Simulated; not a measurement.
# What PBE and PBE0 cost for CH8O2Si

CH8O2Si has 12 atoms, and is taken here as neutral and with spin multiplicity 1. A geometry optimisation at the PBE0-D4/def2-SVP level (100 basis functions) needed 32 s, on 2 threads of an Arm Neoverse V1. Every run below took under a minute.

Neighbour distances at the start include: Si–O 1.73 Å, C–O 1.40 Å, Si–H 1.49 Å, O–H 0.96 to 0.97 Å. No bond of normal length joins CH6OSi and H2O, which come within 2.27 Å. Geometry optimisation, computed with an electronic-structure code. Settings: def2-SVP (100 functions). PBE0-D4 took 32 s on 2 threads of an Arm Neoverse V1. Result: energy −482.29885 hartree, dipole 1.93 D.

Neighbour distances at the start include: Si–O 1.68 Å, C–O 1.41 Å, Si–H 1.46 to 1.50 Å, O–H 0.98 Å. No bond of normal length joins CH6OSi and H2O, which come within 1.92 Å. Geometry optimisation, run with an electronic-structure code. Settings: def2-SVP (100 functions). PBE-D4 took 43 s on 2 threads of an AMD EPYC 7R13 (Zen 3). Result: energy −482.25153 hartree, dipole 2.87 D.

The PBE0-D4 run was launched with `dft run input.yaml --threads 2 --pin off --max-ram 3072MiB --backend cpu --events-out ev --progress --plain --runs-dir out`.

Times are wall-clock times, each measured once on a shared host, where other jobs can slow it. The times of the program are those of a development build of December 2026. Unless noted, its times include a search for a lower state from other starts. The results hold for the settings shown, and need not be converged.
